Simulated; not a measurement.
# The cost of calculations on CH6OSSn

CH6OSSn (SMILES C[S][SnH2][OH]) has 10 atoms, and is taken here as neutral and with spin multiplicity 1. A run at the CCSD(T)/def2-TZVPP level (238 basis functions) finished in 2.6 min, on 4 threads of an Arm Neoverse V1. Every run below took under five minutes.

Neighbour distances include: Sn–S 2.39 Å, Sn–O 1.97 Å, C–S 1.82 Å, Sn–H 1.70 to 1.71 Å. Single points, run with an electronic-structure code. Settings: def2-TZVPP (238 functions); core potential. Hardware for each run: 4 threads of an Arm Neoverse V1.

| Method | Energy (hartree) | Correlation energy (hartree) | HOMO–LUMO gap (eV) | Dipole (D) | Wall time | Notes |
| --- | --- | --- | --- | --- | --- | --- |
| BLYP-D4 | −729.43994 | – | 4.21 | – | 1.8 s |  |
| revPBE-D4 | −729.47925 | – | 4.37 | – | 1.9 s |  |
| B97M-V | −729.40369 | – | 4.91 | – | 8.0 s |  |
| r²SCAN-D4 | −729.51526 | – | 4.89 | 0.45 | 4.5 s | also forces |
| CAM-B3LYP-D4 | −729.47358 | – | 8.66 | – | 3.3 s |  |
| HSE06-D4 | −729.24770 | – | 5.67 | – | 3.0 s |  |
| PBE0-D4 | −729.26334 | – | 6.44 | – | 2.8 s |  |
| PBE-QIDH | −728.96137 | – | – | – | 5.5 s | 11 frozen orbitals |
| MP2 | −727.90580 | −0.71140 | – | – | 31 s | 16 frozen orbitals; also forces |
| RPA@PBE | −728.59548 | −1.46202 | – | – | 6.0 s | 11 frozen orbitals |
| CCSD(T) | −728.19125 | −0.99686 | – | – | 2.6 min | 11 frozen orbitals |

At the same numerical settings on the same kind of machine, PBE-QIDH took about 3.1 times as long as BLYP-D4, RPA@PBE about 3.3 times and CCSD(T) about 86 times. No ratio to BLYP-D4 is drawn for r²SCAN-D4 or MP2, since the runs differ in settings.

The CCSD(T) run was launched with `dft run in.yaml --threads 4 --pin off --events-out ev --progress --plain --max-ram 10444MiB`.

Each time is the wall time of a single run on a host shared with other jobs, which makes it rough. The program was a development build of December 2026, and later builds may differ in speed. Unless noted, its times include a search for a lower state from other starts. Results belong to these settings; their convergence is not shown here.
